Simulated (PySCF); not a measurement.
# C4H13GeN: results and run times by method

C4H13GeN (SMILES CC(C)C[NH][GeH3]) has 19 atoms, and is taken here as neutral and with spin multiplicity 1. A TDDFT calculation at the PBE0/def2-SVPD level (242 basis functions) needed 48 s in PySCF, on 1 thread of an Arm Neoverse V1. Every run below took under a minute.

Neighbour distances include: Ge–N 1.80 Å, C–N 1.45 Å, C–C 1.52 to 1.54 Å, Ge–H 1.49 to 1.51 Å. TDDFT calculations with polarisability, computed with PySCF 2.14.0 (with in-house routines). Settings: density fitting. Each one ran with 1 thread of an Arm Neoverse V1.
- PBE0 (def2-SVPD, 242 functions; 6 singlets and 2 triplets): 48 s; lowest singlet excitation 5.58 eV, HOMO–LUMO gap 6.89 eV
- X3LYP (6-31G, 98 functions; 1 singlet and 5 triplets): 11 s; lowest singlet excitation 5.45 eV, HOMO–LUMO gap 6.64 eV

No cost ratio is given, since the runs differ in settings.

Each time is the wall time of a single run on a host shared with other jobs, which makes it rough. The results hold for the settings shown, and need not be converged.
